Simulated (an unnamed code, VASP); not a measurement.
How long does HSE06 take for Co2HgSe2?

The system is a crystal of composition Co2HgSe2. A run at the HSE06 level (5 atoms, 3×3×3 k mesh) took 37 min in VASP, with 1 MPI rank on an AMD EPYC 7R13 (Zen 3).

Starting cell: 5 atoms, space group I4/mmm, edges of 3.744, 3.744 and 7.080 Å, angles of 74.7°, 74.7° and 90°, 18.41 Å³ per atom. Relaxation of cell and atoms, run with the unnamed code. Settings: plane waves to 420 eV with PAW; a 5×5×5 k mesh; no spin polarisation; PBE. Result: relaxed volume 23.30 Å³/atom, no gap.

The cell is the same as at the start above. Single point with forces and stress, computed with VASP 6.6.1. Settings: plane waves to 520 eV with PAW (Co, Hg, Se); a 3×3×3 k mesh; no spin polarisation. HSE06 took 37 min with 1 MPI rank on an AMD EPYC 7R13 (Zen 3). Result: no gap, pressure −2.5 GPa, largest force 0.929 eV/Å.

The forces show that the atoms are well away from equilibrium. The time of HSE06 includes a first step with PBE, which took 14 s. A busy host probably lengthened the run of HSE06.

Each step of the HSE06 run was launched with:
    mpirun -np 1 vasp_std > vasp.out

Each time is the wall time of a single run on a host shared with other jobs, which makes it rough. The 3×3×3 mesh is coarse, and a denser one would cost more. Results belong to these settings; their convergence is not shown here.
